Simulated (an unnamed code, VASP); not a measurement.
# How long does r²SCAN take for SeO2?

The system is a crystal of composition SeO2. A relaxation of cell and atoms at the r²SCAN+rVV10 level (3 atoms, 8×8×8 k mesh) needed 5.0 min in VASP, with 1 MPI rank on an AMD EPYC 7R13 (Zen 3).

Starting cell: 3 atoms, space group Fm-3m, edges of 3.556 Å, angles of 60°, 10.60 Å³ per atom. Relaxation of cell and atoms, computed with VASP 6.6.1. Settings: plane waves to 660 eV with PAW (O, Se); an 8×8×8 k mesh; no spin polarisation. r²SCAN+rVV10 took 5.0 min with 1 MPI rank on an AMD EPYC 7R13 (Zen 3). Result: relaxed volume 10.61 Å³/atom, gap 0.71 eV.

The time of r²SCAN+rVV10 includes a first relaxation with PBE, which took 90 s. A busy host probably lengthened the run of r²SCAN+rVV10.

Starting cell: 3 atoms, space group Fm-3m, edges of 3.953 Å, angles of 60°, 14.56 Å³ per atom. Relaxation of cell and atoms, computed with the unnamed code. Settings: plane waves to 420 eV with PAW; a 6×6×6 k mesh; no spin polarisation; PBEsol. Result: relaxed volume 10.60 Å³/atom, gap 0.60 eV.

Each step of the r²SCAN+rVV10 run was launched with `mpirun -np 1 vasp_std > vasp.out`.

Times are wall-clock times, each measured once on a shared host, where other jobs can slow it. The unnamed code was a development build of December 2026. Gaps are read on the k mesh, which can miss the band edges. The results hold for the settings shown, and need not be converged.
